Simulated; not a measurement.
# C6H10Si at 3 levels of theory: results, times and hardware

C6H10Si (SMILES C#CC(C=C)[SiH2]C) has 17 atoms, and is taken here as neutral and with spin multiplicity 1. A run at the CCSD(T)/def2-SVP level (152 basis functions) took 95 s, on 2 threads of an Intel Xeon at 2.5 GHz (Skylake/Cascade Lake). Every run below took under five minutes.

Neighbour distances: Si–C 1.88 to 1.93 Å, C–C 1.21 to 1.51 Å, Si–H 1.49 Å, C–H 1.07 to 1.11 Å. Single points, run with an electronic-structure code. Each one ran with 2 threads of an Intel Xeon at 2.5 GHz (Skylake/Cascade Lake).
- MP2 (def2-TZVPP, 368 functions; 11 frozen orbitals): 49 s; energy −523.08264 hartree, correlation energy −1.10153 hartree
- CCSD(T) (def2-SVP, 152 functions; 11 frozen orbitals): 95 s; energy −522.63621 hartree, correlation energy −1.01462 hartree

No cost ratio is given, since the runs differ in settings.

Another geometry was used too. Neighbour distances: Si–C 1.90 to 1.93 Å, C–C 1.20 to 1.49 Å, Si–H 1.47 Å, C–H 1.05 to 1.10 Å. Single point, computed with an electronic-structure code. Settings: def2-SVP (152 functions); no search from other starts. r²SCAN-D4 took 6.6 s on 2 threads of an Intel Xeon at 2.5 GHz (Skylake/Cascade Lake). Result: energy −523.62006 hartree, HOMO–LUMO gap 5.49 eV.

The CCSD(T)/def2-SVP run was launched with `dft run input.yaml --threads 2 --pin off --max-ram 5220MiB --events-out events.jsonl --progress --plain --runs-dir runs`.

Each time is the wall time of a single run on a host shared with other jobs, which makes it rough. The times of the program are those of a development build of December 2026. Unless noted, its times include a search for a lower state from other starts. The results hold for the settings shown, and need not be converged.
